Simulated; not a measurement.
# C7H4F4: results and run times by method

C7H4F4 (SMILES Fc1cccc(C(F)(F)F)c1) has 15 atoms, and is taken here as neutral and with spin multiplicity 1. A run at the CCSD(T)/def2-TZVPP level (397 basis functions) finished in 29 s, on one NVIDIA H100 GPU and 2 threads of an AMD EPYC 7R13 (Zen 3). Every run below took under a minute.

Neighbour distances: C–F 1.34 Å, C–C 1.38 to 1.50 Å, C–H 1.08 Å. Single points, computed with an electronic-structure code. Each run used one NVIDIA H100 GPU and 2 threads of an AMD EPYC 7R13 (Zen 3).

| Method | Basis | Energy (hartree) | Correlation energy (hartree) | HOMO–LUMO gap (eV) | Dipole (D) | Wall time | Notes |
| --- | --- | --- | --- | --- | --- | --- | --- |
| LDA | def2-TZVPP (397 functions) | −663.84912 | – | 4.53 | – | 2.3 s |  |
| BLYP-D4 | def2-TZVPP (397 functions) | −668.71209 | – | 4.55 | – | 3.5 s |  |
| B97M-V | def2-TZVPP (397 functions) | −668.69121 | – | 4.99 | – | 3.4 s |  |
| r²SCAN-D4 | def2-TZVPP (397 functions) | −668.50748 | – | 4.91 | 2.28 | 3.7 s | also forces |
| HSE06-D4 | def2-TZVPP (397 functions) | −668.10071 | – | 5.74 | – | 4.0 s |  |
| PBE0-D4 | def2-TZVPP (397 functions) | −668.13189 | – | 6.51 | – | 2.7 s |  |
| r²SCANh-D4 | def2-TZVPP (397 functions) | −668.47215 | – | 5.64 | – | 2.7 s |  |
| PBE-QIDH | def2-TZVPP (397 functions) | −668.02343 | – | – | – | 5.5 s | 11 frozen orbitals |
| MP2 | def2-QZVPP (747 functions) | −667.71332 | −2.23819 | – | – | 7.0 s | 11 frozen orbitals |
| RPA@PBE | def2-TZVPP (397 functions) | −668.48037 | −3.15052 | – | – | 3.6 s | 11 frozen orbitals |
| CCSD(T) | def2-TZVPP (397 functions) | −667.62452 | −2.17705 | – | – | 29 s | 11 frozen orbitals |

No ratio to LDA/def2-TZVPP is drawn for the higher levels, because of different settings or a GPU on a shared host.

The CCSD(T)/def2-TZVPP run was launched with `dft run in.yaml --threads 2 --pin off --events-out ev --progress --plain --max-ram 22528MiB --backend cuda --devices 0, --max-vram 18GiB`.

Each time is the wall time of a single run on a shared host, where other jobs can slow it. Other jobs may have used the GPU too. The times of the program are those of a development build of December 2026. Unless noted, its times include a search for a lower state from other starts. The results hold for the settings shown, and need not be converged.
